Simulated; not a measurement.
# Timings for KRuO2: PBE and r²SCAN

The system is a crystal of composition KRuO2. A run at the r²SCAN level (4 atoms, 10×10×8 k mesh) took 20 s, on 1 thread of an Intel Xeon Platinum 8259CL (Cascade Lake). Every run below took under five minutes.

Cell: 4 atoms, space group P4/mmm, edges of 3.802, 3.802 and 4.464 Å, angles of 90°, 16.13 Å³ per atom. Single points with forces and stress, computed with an electronic-structure code. Settings: a 10×10×8 k mesh; no spin polarisation. Hardware for each run: 1 thread of an Intel Xeon Platinum 8259CL (Cascade Lake).
- PBE (plane waves to 420 eV with PAW; started from an earlier run; also bands on a path, DOS, Bader charges, populations and fields on a grid): 64 s; no gap, pressure 0.0 GPa
- r²SCAN (plane waves to 500 eV with PAW): 20 s; no gap, pressure −3.1 GPa

No ratio is drawn from the two times, since the runs differ in settings.

The r²SCAN run was launched with `dft run input.yaml --threads 1 --pin off --max-ram 2560MiB --backend cpu --events-out ev --progress --plain --runs-dir out`.

Each time is the wall time of a single run on a host shared with other jobs, which makes it rough. The program was a development build of December 2026, and later builds may differ in speed. The results hold for the settings shown, and need not be converged.
